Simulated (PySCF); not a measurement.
# The cost of calculations on C4H5BF2SSi

C4H5BF2SSi (SMILES FB(F)[SiH2]c1cccs1) has 14 atoms, and is taken here as neutral and with spin multiplicity 1. An NMR calculation at the PBE0/pcSseg-1 level (192 basis functions) finished in 20 s in PySCF, on 1 thread of an Arm Neoverse V2. Every run below took under a minute.

Neighbour distances include: C–S 1.71 to 1.73 Å, Si–C 1.86 Å, B–Si 2.03 Å, B–F 1.32 Å. NMR calculations, run with PySCF 2.14.0 (with in-house routines). Settings: pcSseg-1 (192 functions); density fitting. Each run used 1 thread of an Arm Neoverse V2.
- KT3: 30 s; mean C shielding 57.9 ppm, mean H shielding 25.12 ppm, HOMO–LUMO gap 4.00 eV
- PBE0 (continuum solvent, dimethylsulfoxide): 20 s; mean C shielding 45.8 ppm, mean H shielding 24.73 ppm, HOMO–LUMO gap 5.93 eV

No ratio is drawn from the two times, since the runs differ in settings.

Times are wall-clock times, each measured once on a shared host, where other jobs can slow it. The results hold for the settings shown, and need not be converged.
